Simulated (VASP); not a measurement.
# Timings for ReCuO2: PBE and r²SCAN

The system is a crystal of composition ReCuO2. A run at the r²SCAN level (4 atoms, 7×7×7 k mesh) finished in 11 min in VASP, with 1 MPI rank on an Intel Xeon Platinum 8488C (Sapphire Rapids).

Cell: 4 atoms, space group R-3m, edges of 5.591 Å, angles of 30.4°, 9.94 Å³ per atom. Single points with forces, stress and populations, computed with VASP 6.6.1. Settings: plane waves to 520 eV with PAW (Cu, O, Re); a 7×7×7 k mesh; spin-polarised.

| Method | Gap (eV) | Pressure (GPa) | Largest force (eV/Å) | Net moment (μB) | Wall time | Hardware | Notes |
| --- | --- | --- | --- | --- | --- | --- | --- |
| PBE | none | 39.9 | 4.085 | 0.01 | 2.3 min | 1 MPI rank, Intel Xeon Platinum 8559C (Emerald Rapids) |  |
| r²SCAN | none | 34.7 | 4.412 | 0.20 | 11 min | 1 MPI rank, Intel Xeon Platinum 8488C (Sapphire Rapids) | also fields on a grid |

No ratio is drawn from the two times, since the runs differ in hardware and settings. The forces show that the atoms are well away from equilibrium.

The r²SCAN run was launched with `mpirun -np 1 vasp_std > vasp.out`.

Times are wall-clock times, each measured once on a host shared with other jobs, which makes it rough. Results belong to these settings; their convergence is not shown here.
